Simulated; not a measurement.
# How long does CCSD(T) take for CFGeSn?

CFGeSn (SMILES F[C]1[Ge][Sn]1) has 4 atoms, and is taken here as neutral and with spin multiplicity 2. A run at the CCSD(T)/def2-SVP level (86 basis functions) finished in 92 s, on 1 thread of an Intel Xeon at 2.5 GHz (Skylake/Cascade Lake).

Neighbour distances: Sn–Ge 2.80 Å, Sn–C 2.21 Å, Ge–C 1.84 Å, C–F 1.32 Å. Single points, run with an electronic-structure code. Settings: unrestricted; core potential. Each run used 1 thread of an Intel Xeon at 2.5 GHz (Skylake/Cascade Lake).

| Method | Basis | Energy (hartree) | Correlation energy (hartree) | Dipole (D) | Wall time | Notes |
| --- | --- | --- | --- | --- | --- | --- |
| PBE0 | def2-TZVPD (187 functions) | −2428.85221 | – | 1.24 | 54 s | also forces |
| MP2 | def2-TZVPP (160 functions) | −2426.92928 | −0.92586 | – | 3.5 min | 15 frozen orbitals |
| CCSD(T) | def2-SVP (86 functions) | −2426.20560 | −0.64552 | – | 92 s | 15 frozen orbitals |

No ratio to PBE0/def2-TZVPD is drawn for MP2/def2-TZVPP or CCSD(T)/def2-SVP, since the runs differ in settings. ⟨S²⟩ of the unrestricted determinant reaches 0.93, against 0.75 for a pure spin state.

Another geometry was used too. Neighbour distances: Sn–Ge 2.70 Å, Sn–C 2.15 Å, Ge–C 1.85 Å, C–F 1.35 Å. Single point, run with an electronic-structure code. Settings: def2-SVP (86 functions); unrestricted; no search from other starts; core potential. r²SCAN-D4 took 14 s on 1 thread of an Intel Xeon at 2.5 GHz (Skylake/Cascade Lake). Result: energy −2428.82500 hartree.

The CCSD(T)/def2-SVP run was launched with `dft run input.yaml --threads 1 --pin off --max-ram 2610MiB --events-out events.jsonl --progress --plain --runs-dir runs`.

Each time is the wall time of a single run on a shared host, where other jobs can slow it. The times of the program are those of a development build of December 2026. Unless noted, its times include a search for a lower state from other starts. Results belong to these settings; their convergence is not shown here.
